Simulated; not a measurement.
# What PBE and r²SCAN cost for RbAu

The system is a crystal of composition RbAu. A run at the r²SCAN level (2 atoms, 6×6×6 k mesh) needed 16 s, on 1 thread of an Intel Xeon Platinum 8375C (Ice Lake), building on an earlier run.

Cell: 2 atoms, space group P-6m2, edges of 4.853, 4.853 and 4.375 Å, angles of 90°, 90° and 120°, 44.61 Å³ per atom. Single points, run with an electronic-structure code. Settings: a 6×6×6 k mesh; no spin polarisation. Each run used 1 thread of an Intel Xeon Platinum 8375C (Ice Lake).
- LDA (plane waves to 420 eV with PAW; also forces, stress, bands on a path, DOS, Bader charges and populations): 22 s; gap 1.80 eV, pressure −2.0 GPa
- PBE (plane waves to 420 eV with PAW; started from an earlier run; also bands on a path): 13 s; gap 1.91 eV
- r²SCAN (plane waves to 500 eV with PAW; started from an earlier run; also analysis of states): 16 s; gap 2.18 eV

No ratio to PBE is drawn for r²SCAN, since the runs differ in settings.

The r²SCAN run was launched with `dft run input.yaml --threads 1 --pin off --max-ram 2048MiB --backend cpu --events-out ev --progress --plain --runs-dir out`.

Times are wall-clock times, each measured once on a host shared with other jobs, which makes it rough. The times of the program are those of a development build of December 2026. Gaps are read on the k mesh, which can miss the band edges. The results hold for the settings shown, and need not be converged.
